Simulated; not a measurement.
# How long does PBE0 take for CHAgOS?

CHAgOS has 5 atoms, and is taken here as neutral and with spin multiplicity 3, which need not be its ground state. A run at the PBE0-D4/def2-TZVP level (145 basis functions) took 7.0 s, on 4 threads of an Arm Neoverse V2. Every run below took under ten seconds.

Neighbour distances: Ag–S 2.32 Å, Ag–C 2.04 Å, C–O 1.12 Å, S–H 1.35 Å. Single points, run with an electronic-structure code. Settings: def2-TZVP (145 functions); unrestricted; no search from other starts; core potential. Hardware for each run: 4 threads of an Arm Neoverse V2.

| Method | Energy (hartree) | Wall time | Notes |
| --- | --- | --- | --- |
| PBE-D4 | −658.80872 | 3.8 s | started from an earlier run |
| r²SCAN-D4 | −659.05136 | 9.0 s | started from an earlier run |
| PBE0-D4 | −658.80937 | 7.0 s |  |

No ratio to PBE-D4 is drawn for r²SCAN-D4 or PBE0-D4, because of different settings or a start from an earlier run.

The PBE0-D4 run was launched with `dft run in.yaml --threads 4 --pin off --events-out ev --progress --plain --max-ram 3916MiB`.

Each time is the wall time of a single run on a host shared with other jobs, which makes it rough. The program was a development build of December 2026, and later builds may differ in speed. The results hold for the settings shown, and need not be converged.
